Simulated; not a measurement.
# How long does r²SCAN take for K2U2O7?

The system is a periodic cell of composition K2U2O7. A run at the r²SCAN level (22 atoms, 4×3×4 k mesh) needed 3.9 min, on 1 thread of an Intel Xeon 6975P-C (Granite Rapids). Every run below took under five minutes.

Starting cell: 22 atoms, space group P2_1, edges of 6.931, 7.690 and 6.984 Å, angles of 90°, 109.7° and 90°, 15.93 Å³ per atom. Relaxation of the atoms, run with an electronic-structure code. Further output: populations and field gradients. Settings: plane waves to 420 eV with PAW; a 4×3×4 k mesh; no spin polarisation. PBE took 4.5 min on 1 thread of an Intel Xeon 6975P-C (Granite Rapids). Result: gap 1.72 eV.

Another cell: 22 atoms, edges of 6.931, 7.690 and 6.984 Å, angles of 90°, 109.7° and 90°, 15.93 Å³ per atom. Single point with forces, stress, populations and field gradients, computed with an electronic-structure code. Settings: plane waves to 500 eV with PAW; a 4×3×4 k mesh; no spin polarisation. r²SCAN took 3.9 min on 1 thread of an Intel Xeon 6975P-C (Granite Rapids). Result: gap 2.03 eV, pressure 2.3 GPa, largest force 0.517 eV/Å.

The forces show that the atoms are well away from equilibrium.

The r²SCAN run was launched with `dft run input.yaml --threads 1 --pin off --max-ram 3072MiB --backend cpu --events-out ev --progress --plain --runs-dir out`.

Each time is the wall time of a single run on a host shared with other jobs, which makes it rough. The times of the program are those of a development build of December 2026. Gaps are read on the k mesh, which can miss the band edges. Results belong to these settings; their convergence is not shown here.
